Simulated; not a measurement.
# Ca4RuN4: results and run times by method

The system is a periodic cell of composition Ca4RuN4. A run at the r²SCAN level (18 atoms, 6×6×4 k mesh) needed 13 min, on 2 threads of an Arm Neoverse V2.

Cell: 18 atoms, space group P-1, edges of 6.052, 6.073 and 8.636 Å, angles of 87.6°, 70.2° and 69.4°, 15.47 Å³ per atom. Single points with forces, stress, populations, fields on a grid and field gradients, run with an electronic-structure code. Settings: a 6×6×4 k mesh; spin-polarised. Each one ran with 2 threads of an Arm Neoverse V2.
- PBE (plane waves to 420 eV with PAW): 6.5 min; no gap, pressure −0.7 GPa, largest force 0.331 eV/Å
- r²SCAN (plane waves to 500 eV with PAW): 13 min; gap 0.05 eV, pressure −2.5 GPa, largest force 0.568 eV/Å

No cost ratio is given, since the runs differ in settings.

The r²SCAN run was launched with `dft run input.yaml --threads 2 --pin off --max-ram 5120MiB --backend cpu --events-out ev --progress --plain --runs-dir out`.

Each time is the wall time of a single run on a shared host, where other jobs can slow it. The program was a development build of December 2026, and later builds may differ in speed. With spin, its times can include a search for a lower state. Gaps are read on the k mesh, which can miss the band edges. Some runs may not have reached the lowest state. Results belong to these settings; their convergence is not shown here.
